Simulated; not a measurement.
The cost of calculations on LiH2S

LiH2S (SMILES S.[Li+]) has 4 atoms, and is taken here with a charge of +1 and with spin multiplicity 1. A run at the CCSD(T)/def2-TZVPPD level (107 basis functions) took 1.2 s, on 2 threads of an Intel Xeon 6975P-C (Granite Rapids).

Neighbour distances: S–H 1.35 Å. No bond of normal length joins Li and H2S, which come within 2.98 Å. Single points, computed with an electronic-structure code. Settings: def2-TZVPPD (107 functions). Each one ran with 2 threads of an Intel Xeon 6975P-C (Granite Rapids).

Method     Energy (hartree)  Correlation energy (hartree)  HOMO–LUMO gap (eV)  Wall time  Notes
PBE-D4     −406.51800        –                             –                   0.35 s
r²SCAN-D4  −406.68491        –                             –                   0.80 s
B3LYP-D4   −406.74712        –                             –                   0.50 s
PBE0-D4    −406.55708        –                             6.83                0.45 s
ωB97M-V    −406.67975        –                             –                   1.4 s
CCSD(T)    −406.23159        −0.25841                      –                   1.2 s      5 frozen orbitals

With matching settings and hardware, CCSD(T) took about 0.86 times as long as ωB97M-V. A ratio under one can come from fewer iterations or a quieter host.

The CCSD(T) run was launched with:
    dft run in.yaml --threads 2 --pin off --events-out ev --progress --plain --max-ram 5222MiB

Each time is the wall time of a single run on a host shared with other jobs, which makes it rough. The times of the program are those of a development build of December 2026. Unless noted, its times include a search for a lower state from other starts. The results hold for the settings shown, and need not be converged.
